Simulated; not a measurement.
# Si2H4S2 at 3 levels of theory: results, times and hardware

Si2H4S2 has 8 atoms, and is taken here with a charge of −1 and with spin multiplicity 2. A run at the PBE0-D4/def2-TZVPD level (214 basis functions) needed 20 s, on 4 threads of an Arm Neoverse V1, building on an earlier run.

Neighbour distances: Si–S 2.16 Å, Si–H 1.49 Å. Single points, run with an electronic-structure code. Settings: def2-TZVPD (214 functions); unrestricted; no search from other starts; started from an earlier run. Each one ran with 4 threads of an Arm Neoverse V1.

| Method | Energy (hartree) | Wall time |
| --- | --- | --- |
| PBE-D4 | −1377.29410 | 11 s |
| r²SCAN-D4 | −1377.82116 | 28 s |
| PBE0-D4 | −1377.41181 | 20 s |

No ratio to PBE-D4 is drawn for r²SCAN-D4 or PBE0-D4, because of a start from an earlier run. The highest filled level lies above zero in at least one run, where the extra charge is then held only by the finite basis.

The PBE0-D4 run was launched with `dft run in.yaml --threads 4 --pin off --events-out ev --progress --plain --max-ram 3916MiB`.

Each time is the wall time of a single run on a shared host, where other jobs can slow it. The times of the program are those of a development build of December 2026. Results belong to these settings; their convergence is not shown here.
